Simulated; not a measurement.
# Timings for BN: PBE, CCSDT(Q) and more

BN has 2 atoms, and is taken here as neutral and with spin multiplicity 5, which need not be its ground state. A run at the CCSDT(Q)/cc-pVTZ level (60 basis functions) finished in 39 s, on 1 thread of an AMD EPYC 7B13 (Zen 3). Every run below took under a minute.

Neighbour distances: B–N 1.32 Å. Single points, run with an electronic-structure code.

| Method | Basis | Energy (hartree) | Correlation energy (hartree) | Dipole (D) | Wall time | Hardware | Notes |
| --- | --- | --- | --- | --- | --- | --- | --- |
| PBE | cc-pVTZ (60 functions) | −79.15114 | – | – | 2.1 s | 1 thread, AMD EPYC 7B13 (Zen 3) | unrestricted |
| B97M-V | cc-pVTZ (60 functions) | −79.25786 | – | – | 2.1 s | 1 thread, AMD EPYC 7B13 (Zen 3) | unrestricted |
| r²SCAN | cc-pVTZ (60 functions) | −79.22196 | – | 0.24 | 2.2 s | 1 thread, AMD EPYC 7B13 (Zen 3) | unrestricted; also forces |
| HF | cc-pVTZ (60 functions) | −78.90435 | – | – | 0.39 s | 1 thread, AMD EPYC 7B13 (Zen 3) | unrestricted |
| B3LYP | cc-pVTZ (60 functions) | −79.26242 | – | – | 0.60 s | 1 thread, AMD EPYC 7B13 (Zen 3) | unrestricted |
| PBE0 | cc-pVTZ (60 functions) | −79.16622 | – | 0.20 | 0.69 s | 1 thread, AMD EPYC 7B13 (Zen 3) | unrestricted; also forces |
| ωB97M-V | cc-pVTZ (60 functions) | −79.23168 | – | 0.15 | 2.0 s | 1 thread, AMD EPYC 7B13 (Zen 3) | unrestricted; also forces |
| B2PLYP | cc-pVTZ (60 functions) | −79.19386 | – | – | 0.76 s | 1 thread, AMD EPYC 7B13 (Zen 3) | 2 frozen orbitals; unrestricted |
| RPA@PBE | cc-pVTZ (60 functions) | −79.21833 | −0.32819 | – | 3.0 s | 1 thread, AMD EPYC 7B13 (Zen 3) | 2 frozen orbitals; unrestricted |
| FIC-NEVPT4(SD)(6,8) | 6-31G (18 functions) | −78.92477 | – | – | 1.9 s | 1 thread, Arm Neoverse V1 | frozen core; restricted open-shell |
| CCSD(T) | cc-pVTZ (60 functions) | −79.08947 | −0.18511 | – | 6.5 s | 1 thread, AMD EPYC 7B13 (Zen 3) | 2 frozen orbitals; unrestricted; also forces |
| CCSD(T) | def2-QZVPP (114 functions) | −79.10879 | −0.19712 | – | 9.5 s | 4 threads, Arm Neoverse N1 | 2 frozen orbitals; unrestricted |
| CCSDT(Q) | cc-pVTZ (60 functions) | −79.09047 | −0.18611 | – | 39 s | 1 thread, AMD EPYC 7B13 (Zen 3) | 2 frozen orbitals; unrestricted |
| CCSDTQ | cc-pVDZ (28 functions) | −79.02956 | −0.14520 | – | 13 s | 1 × NVIDIA H100 + 2 threads, AMD EPYC 7R13 (Zen 3) | 2 frozen orbitals; unrestricted |
| full CI | cc-pVDZ (28 functions) | −79.02948 | – | – | 42 s | 1 × NVIDIA H100 + 1 thread, AMD EPYC 7R13 (Zen 3) | 2 frozen orbitals; restricted open-shell |

No ratio to PBE/cc-pVTZ is drawn for the higher levels, because of different hardware or settings or searches for a lower state. CCSDT(Q)/cc-pVTZ lies 1.00 millihartree below CCSD(T)/cc-pVTZ.

The CCSDT(Q)/cc-pVTZ run was launched with `dft run in.yaml --threads 1 --pin off --events-out ev --progress --plain --max-ram 2393MiB`.

Times are wall-clock times, each measured once on a shared host, where other jobs can slow it. Other jobs may have used the GPU too. The program was a development build of December 2026, and later builds may differ in speed. Unless noted, its times include a search for a lower state from other starts. The results hold for the settings shown, and need not be converged.
